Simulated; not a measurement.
AlH2F: results and run times by method

AlH2F has 4 atoms, and is taken here as neutral and with spin multiplicity 1. A run at the CCSD(T)/def2-TZVPP level (101 basis functions) needed 1.4 s, on 2 threads of an Arm Neoverse V2.

Neighbour distances: Al–H 1.65 Å, F–H 0.93 Å. No bond of normal length joins AlH and HF, which come within 2.48 Å. Single points, computed with an electronic-structure code. Each one ran with 2 threads of an Arm Neoverse V2.

Method     Basis                       Energy (hartree)  Correlation energy (hartree)  HOMO–LUMO gap (eV)  Wall time  Notes
BLYP-D4    def2-TZVPP (101 functions)  −343.47729        –                             –                   0.50 s
PBE-D4     def2-TZVPP (101 functions)  −343.24100        –                             –                   0.45 s
B97M-V     def2-TZVPP (101 functions)  −343.38088        –                             –                   1.8 s
r²SCAN-D4  def2-TZVPP (101 functions)  −343.39663        –                             –                   1.0 s
HF         STO-3G (16 functions)       −338.07428        –                             –                   0.05 s
B3LYP-D4   def2-TZVPP (101 functions)  −343.50614        –                             –                   0.55 s
PBE0-D4    def2-TZVPP (101 functions)  −343.26194        –                             3.98                0.50 s
ωB97M-V    def2-TZVPP (101 functions)  −343.42874        –                             –                   1.7 s
PBE-QIDH   def2-TZVPP (101 functions)  −343.15839        –                             –                   0.95 s     6 frozen orbitals
MP2        def2-QZVPP (187 functions)  −342.90171        −0.36793                      –                   1.6 s      6 frozen orbitals
RPA@PBE    def2-TZVPP (101 functions)  −343.05951        −0.56038                      –                   0.90 s     6 frozen orbitals
CCSD(T)    def2-TZVPP (101 functions)  −342.88987        −0.36720                      –                   1.4 s      6 frozen orbitals

On like hardware and at like settings, ωB97M-V/def2-TZVPP took about as long as B97M-V/def2-TZVPP, and CCSD(T)/def2-TZVPP about 0.80 times as long. A ratio under one can come from fewer iterations or a quieter host. No ratio to B97M-V/def2-TZVPP is drawn for the other higher levels, because of different settings or a very short run.

The CCSD(T)/def2-TZVPP run was launched with:
    dft run in.yaml --threads 2 --pin off --events-out ev --progress --plain --max-ram 4352MiB

Each time is the wall time of a single run on a shared host, where other jobs can slow it. The times of the program are those of a development build of December 2026. Unless noted, its times include a search for a lower state from other starts. The results hold for the settings shown, and need not be converged.
